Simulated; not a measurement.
# C3HN3O at 3 levels of theory: results, times and hardware

C3HN3O (SMILES N#Cc1nnco1) has 8 atoms, and is taken here as neutral and with spin multiplicity 1. A run at the CCSD(T)/def2-SVP level (103 basis functions) finished in 9.9 s, on 2 threads of an Intel Xeon at 2.7 GHz.

Neighbour distances include: C–O 1.35 to 1.36 Å, N–N 1.38 Å, C–N 1.16 to 1.30 Å, C–C 1.42 Å. Single points, run with an electronic-structure code. Each run used 2 threads of an Intel Xeon at 2.7 GHz.

| Method | Basis | Energy (hartree) | Correlation energy (hartree) | Wall time | Notes |
| --- | --- | --- | --- | --- | --- |
| MP2 | def2-TZVPP (231 functions) | −353.72150 | −1.26289 | 6.0 s | 7 frozen orbitals |
| CCSD(T) | def2-SVP (103 functions) | −353.13108 | −1.08935 | 9.9 s | 7 frozen orbitals |

No ratio is drawn from the two times, since the runs differ in settings.

Another geometry was used too. Neighbour distances include: C–O 1.34 to 1.35 Å, N–N 1.33 Å, C–N 1.14 to 1.30 Å, C–C 1.41 Å. Single point, computed with an electronic-structure code. Settings: def2-SVP (103 functions); no search from other starts. r²SCAN-D4 took 1.6 s on 2 threads of an Intel Xeon at 2.7 GHz. Result: energy −353.86840 hartree.

The CCSD(T)/def2-SVP run was launched with `dft run input.yaml --threads 2 --pin off --max-ram 4350MiB --events-out events.jsonl --progress --plain --runs-dir runs`.

Each time is the wall time of a single run on a host shared with other jobs, which makes it rough. The times of the program are those of a development build of December 2026. Unless noted, its times include a search for a lower state from other starts. The results hold for the settings shown, and need not be converged.
